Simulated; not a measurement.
# Timings for CdZnO2: PBEsol and r²SCAN

The system is a periodic cell of composition CdZnO2. A run at the r²SCAN level (96 atoms, 1×1×1 shifted k mesh) finished in 5.4 s, on one NVIDIA GB200 GPU and 8 threads of an Arm Neoverse V2. Every run below took under ten seconds.

Cell: 96 atoms, space group P1, edges of 10.242, 11.801 and 10.921 Å, angles of 90°, 13.75 Å³ per atom. Single point with forces, populations and analysis of states, run with an electronic-structure code. Settings: plane waves to 500 eV with PAW; a 1×1×1 shifted k mesh; no spin polarisation; symmetry off. r²SCAN took 5.4 s on one NVIDIA GB200 GPU and 8 threads of an Arm Neoverse V2. Result: gap 1.49 eV, largest force 0.072 eV/Å.

Starting cell: 96 atoms, space group P1, edges of 10.279, 11.870 and 10.875 Å, angles of 90°, 13.82 Å³ per atom. Relaxation of the atoms and part of the cell, computed with an electronic-structure code. Further output: populations. Settings: plane waves to 420 eV with PAW; a 1×1×1 shifted k mesh; no spin polarisation; symmetry off. PBEsol took 8.2 s on one NVIDIA GB200 GPU and 8 threads of an Arm Neoverse V2. Result: relaxed volume 13.75 Å³/atom, gap 1.13 eV.

The r²SCAN run was launched with `dft run in.yaml --threads 8 --pin off --max-ram 118750MiB --runs-dir r --events-out ev --progress --plain --backend cuda --devices 0, --max-vram 170GiB`.

Each time is the wall time of a single run on a shared host, where other jobs can slow it. Other jobs may have used the GPU too. The program was a development build of December 2026, and later builds may differ in speed. Gaps are read on the k mesh, which can miss the band edges. The results hold for the settings shown, and need not be converged.
